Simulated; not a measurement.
How long does CCSD(T) take for Al5F3?

Al5F3 has 8 atoms, and is taken here with a charge of +1 and with spin multiplicity 2. A run at the CCSD(T)/def2-SVP level (132 basis functions) finished in 26 s, on 4 threads of an Intel Xeon 6975P-C (Granite Rapids), building on an earlier run. Every run below took under a minute.

Neighbour distances: Al–Al 2.60 to 2.91 Å, Al–F 1.80 to 2.01 Å. Single points, run with an electronic-structure code. Settings: unrestricted; no search from other starts. Each one ran with 4 threads of an Intel Xeon 6975P-C (Granite Rapids).

Method        Basis                      Energy (hartree)  Correlation energy (hartree)  Wall time  Notes
BLYP-D4       def2-TZVP (278 functions)  −1511.87604       –                             4.6 s      started from an earlier run
PBE-D4        def2-TZVP (278 functions)  −1510.90289       –                             4.5 s      started from an earlier run
r²SCAN-D4     def2-TZVP (278 functions)  −1511.57389       –                             11 s       started from an earlier run
HF            6-31G (92 functions)       −1507.69514       –                             1.6 s
B3LYP-D4      6-31G (92 functions)       −1511.58203       –                             2.7 s
CAM-B3LYP-D4  def2-TZVP (278 functions)  −1511.77465       –                             16 s       started from an earlier run
PBE0-D4       def2-TZVP (278 functions)  −1510.98646       –                             14 s       started from an earlier run; also forces
MP2           def2-TZVP (278 functions)  −1509.08845       −1.04668                      14 s       28 frozen orbitals; started from an earlier run
RPA@PBE       def2-TZVP (278 functions)  −1509.64130       −1.71701                      9.0 s      28 frozen orbitals; started from an earlier run
CCSD(T)       def2-SVP (132 functions)   −1508.13026       −0.89040                      26 s       28 frozen orbitals; started from an earlier run

On like hardware and at like settings, B3LYP-D4/6-31G took about 1.7 times as long as HF/6-31G. No ratio to HF/6-31G is drawn for the other higher levels, since the runs differ in settings. ⟨S²⟩ of the unrestricted determinant reaches 1.54, against 0.75 for a pure spin state. The T1 diagnostic reaches 0.059, so coupled cluster is less dependable here than usual.

The CCSD(T)/def2-SVP run was launched with:
    dft run in.yaml --threads 4 --pin off --events-out ev --progress --plain --max-ram 8704MiB

Each time is the wall time of a single run on a host shared with other jobs, which makes it rough. The program was a development build of December 2026, and later builds may differ in speed. Results belong to these settings; their convergence is not shown here.
